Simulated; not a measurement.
# What PBE and HSE06 cost for ScI3

The system is a crystal of composition ScI3. A run at the HSE06 level (8 atoms, 3×3×4 k mesh) finished in 5.5 min, on 4 threads of an Arm Neoverse V2. Every run below took under ten minutes.

Cell: 8 atoms, space group P6_3/mmc, edges of 10.431, 10.431 and 3.797 Å, angles of 90°, 90° and 120°, 44.72 Å³ per atom. Single points with forces, stress and bands on a path, run with an electronic-structure code. Settings: no spin polarisation. Each one ran with 4 threads of an Arm Neoverse V2.
- PBE (plane waves to 420 eV with PAW; 6×6×6 mesh): 31 s; gap 1.30 eV, pressure 0.8 GPa, largest force 0.019 eV/Å
- r²SCAN (plane waves to 500 eV with PAW; 6×6×6 mesh): 36 s; gap 1.63 eV, pressure 0.5 GPa, largest force 0.000 eV/Å
- HSE06 (plane waves to 420 eV with PAW; 3×3×4 mesh): 5.5 min; gap 2.33 eV, pressure 0.4 GPa, largest force 0.119 eV/Å
- PBE0 (plane waves to 420 eV with PAW; 3×3×4 mesh): 5.4 min; gap 3.04 eV, pressure 0.4 GPa, largest force 0.120 eV/Å

No ratio to PBE is drawn for r²SCAN, HSE06 or PBE0, since the runs differ in settings.

Starting cell: 8 atoms, space group P6_3/mmc, edges of 10.812, 10.812 and 3.813 Å, angles of 90°, 90° and 120°, 48.26 Å³ per atom. Relaxations of cell and atoms, run with an electronic-structure code. Settings: no spin polarisation.
- PBE-D3(BJ) (plane waves to 420 eV with PAW; 6×6×6 mesh): 72 s on 4 threads of an Arm Neoverse V2; relaxed volume 43.46 Å³/atom, gap 1.22 eV
- r²SCAN (plane waves to 500 eV with PAW; 3×3×8 mesh): 7.9 min on 1 thread of an Arm Neoverse V1; relaxed volume 49.40 Å³/atom, gap 1.86 eV

No ratio is drawn from the two times, since the runs differ in hardware and settings.

The HSE06 run was launched with `dft run input.yaml --threads 4 --pin off --max-ram 5529MiB --backend cpu --events-out ev --progress --plain --runs-dir out`.

Each time is the wall time of a single run on a host shared with other jobs, which makes it rough. The times of the program are those of a development build of December 2026. Gaps are read on the k mesh, which can miss the band edges. Results belong to these settings; their convergence is not shown here.
